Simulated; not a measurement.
CH2SeTe at 2 levels of theory: results, times and hardware

CH2SeTe has 5 atoms, and is taken here with a charge of +1 and with spin multiplicity 2. A run at the RPA@HF/STO-3G level (52 basis functions) needed 6.0 s, on 2 threads of an Arm Neoverse V2.

Neighbour distances: C–Te 2.06 Å, C–Se 1.76 Å, Te–H 1.66 Å, C–H 1.09 Å. Single points, run with an electronic-structure code. Each one ran with 2 threads of an Arm Neoverse V2.

Method  Basis                      Energy (hartree)  Correlation energy (hartree)  Wall time  Notes
wPBEh   def2-SVPD (112 functions)  −2707.88010       –                             9.0 s      unrestricted; core potential
RPA@HF  STO-3G (52 functions)      −8959.14177       −0.13666                      6.0 s      28 frozen orbitals; restricted open-shell

No ratio is drawn from the two times, since the runs differ in settings.

The RPA@HF/STO-3G run was launched with:
    dft run in.yaml --threads 2 --pin off --events-out ev --progress --plain --max-ram 4352MiB

Times are wall-clock times, each measured once on a shared host, where other jobs can slow it. The program was a development build of December 2026, and later builds may differ in speed. Unless noted, its times include a search for a lower state from other starts. The results hold for the settings shown, and need not be converged.
